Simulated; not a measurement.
C30H34 at 3 levels of theory: results, times and hardware

C30H34 has 64 atoms, and is taken here as neutral and with spin multiplicity 1. A run at the PBE0-D4/def2-SVP level (590 basis functions) took 7.0 s, on one NVIDIA H100 GPU and 2 threads of an AMD EPYC 7R13 (Zen 3), building on an earlier run. Every run below took under ten seconds.

Neighbour distances: C–C 1.53 to 1.59 Å, C–H 1.11 Å. Single points, computed with an electronic-structure code. Settings: def2-SVP (590 functions); no search from other starts; density fitting; started from an earlier run. Each run used one NVIDIA H100 GPU and 2 threads of an AMD EPYC 7R13 (Zen 3).

Method     Energy (hartree)  HOMO–LUMO gap (eV)  Dipole (D)  Wall time  Notes
PBE-D4     −1161.52835       5.57                0.11        8.5 s      also forces
r²SCAN-D4  −1162.30970       6.22                –           7.5 s
PBE0-D4    −1161.72812       7.62                –           7.0 s

No ratio to PBE-D4 is drawn for r²SCAN-D4 or PBE0-D4, since the runs differ in settings.

The PBE0-D4 run was launched with:
    dft run in.yaml --threads 2 --pin off --events-out ev --progress --plain --max-ram 32768MiB --backend cuda --devices 0, --max-vram 18GiB

Each time is the wall time of a single run on a shared host, where other jobs can slow it. Other jobs may have used the GPU too. The program was a development build of December 2026, and later builds may differ in speed. The results hold for the settings shown, and need not be converged.
